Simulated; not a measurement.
# AlBN2H3OI: results and run times by method

AlBN2H3OI has 9 atoms, and is taken here as neutral and with spin multiplicity 1. A run at the CCSD(T)/def2-TZVPP level (258 basis functions) took 4.3 min, on 4 threads of an Intel Xeon Platinum 8375C (Ice Lake). Every run below took under five minutes.

Neighbour distances include: Al–I 2.44 Å, Al–N 1.77 to 1.78 Å, Al–B 2.21 Å, B–O 1.37 Å. Single points, computed with an electronic-structure code. Settings: core potential. Hardware for each run: 4 threads of an Intel Xeon Platinum 8375C (Ice Lake).

| Method | Basis | Energy (hartree) | Correlation energy (hartree) | HOMO–LUMO gap (eV) | Dipole (D) | Wall time | Notes |
| --- | --- | --- | --- | --- | --- | --- | --- |
| BLYP-D4 | def2-TZVPP (258 functions) | −751.76879 | – | 3.67 | – | 3.6 s |  |
| revPBE-D4 | def2-TZVPP (258 functions) | −751.79615 | – | 3.78 | – | 3.6 s |  |
| B97M-V | def2-TZVPP (258 functions) | −751.75693 | – | 4.32 | – | 10 s |  |
| r²SCAN-D4 | def2-TZVPP (258 functions) | −751.84456 | – | 4.42 | 1.33 | 7.0 s | also forces |
| HSE06-D4 | def2-TZVPP (258 functions) | −751.51056 | – | 5.10 | – | 5.5 s |  |
| PBE0-D4 | def2-TZVPP (258 functions) | −751.52856 | – | 5.87 | – | 6.0 s |  |
| r²SCANh-D4 | def2-TZVPP (258 functions) | −751.82189 | – | 5.18 | – | 7.5 s |  |
| B2PLYP | def2-TZVPP (258 functions) | −751.42687 | – | – | – | 9.5 s | 13 frozen orbitals |
| MP2 | def2-QZVPP (470 functions) | −750.67472 | −1.53555 | – | – | 29 s | 13 frozen orbitals |
| RPA@PBE | def2-TZVPP (258 functions) | −750.92234 | −1.86625 | – | – | 9.5 s | 13 frozen orbitals |
| CCSD(T) | def2-TZVPP (258 functions) | −750.45290 | −1.33201 | – | – | 4.3 min | 13 frozen orbitals |

At the same numerical settings on the same kind of machine, B2PLYP/def2-TZVPP took about 2.7 times as long as BLYP-D4/def2-TZVPP, RPA@PBE/def2-TZVPP about 2.7 times and CCSD(T)/def2-TZVPP about 73 times. No ratio to BLYP-D4/def2-TZVPP is drawn for r²SCAN-D4/def2-TZVPP or MP2/def2-QZVPP, since the runs differ in settings.

Each time is the wall time of a single run on a shared host, where other jobs can slow it. The times of the program are those of a development build of December 2026. Unless noted, its times include a search for a lower state from other starts. The results hold for the settings shown, and need not be converged.
